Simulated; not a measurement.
# Timings for C2H6BNO: PBE0, CCSD(T) and more

C2H6BNO (SMILES NC1=[O+]C[BH2-]1) has 11 atoms, and is taken here as neutral and with spin multiplicity 1. A run at the CCSD(T)/def2-SVP level (100 basis functions) took 5.7 s, on 2 threads of an Intel Xeon 6975P-C (Granite Rapids). Every run below took under ten seconds.

Neighbour distances include: C–O 1.32 to 1.52 Å, C–N 1.33 Å, B–C 1.60 to 1.66 Å, N–H 1.02 Å. Single points, computed with an electronic-structure code. Hardware for each run: 2 threads of an Intel Xeon 6975P-C (Granite Rapids).
- PBE0 (def2-TZVPD, 242 functions; also forces): 4.8 s; energy −234.43132 hartree, HOMO–LUMO gap 7.37 eV, dipole 4.06 D
- MP2 (def2-TZVPP, 239 functions; 5 frozen orbitals): 3.6 s; energy −234.15318 hartree, correlation energy −0.87911 hartree
- CCSD(T) (def2-SVP, 100 functions; 5 frozen orbitals): 5.7 s; energy −233.78535 hartree, correlation energy −0.78004 hartree

No ratio to PBE0/def2-TZVPD is drawn for MP2/def2-TZVPP or CCSD(T)/def2-SVP, since the runs differ in settings.

The CCSD(T)/def2-SVP run was launched with `dft run input.yaml --threads 2 --pin off --max-ram 5220MiB --events-out events.jsonl --progress --plain --runs-dir runs`.

Each time is the wall time of a single run on a shared host, where other jobs can slow it. The program was a development build of December 2026, and later builds may differ in speed. Unless noted, its times include a search for a lower state from other starts. Results belong to these settings; their convergence is not shown here.
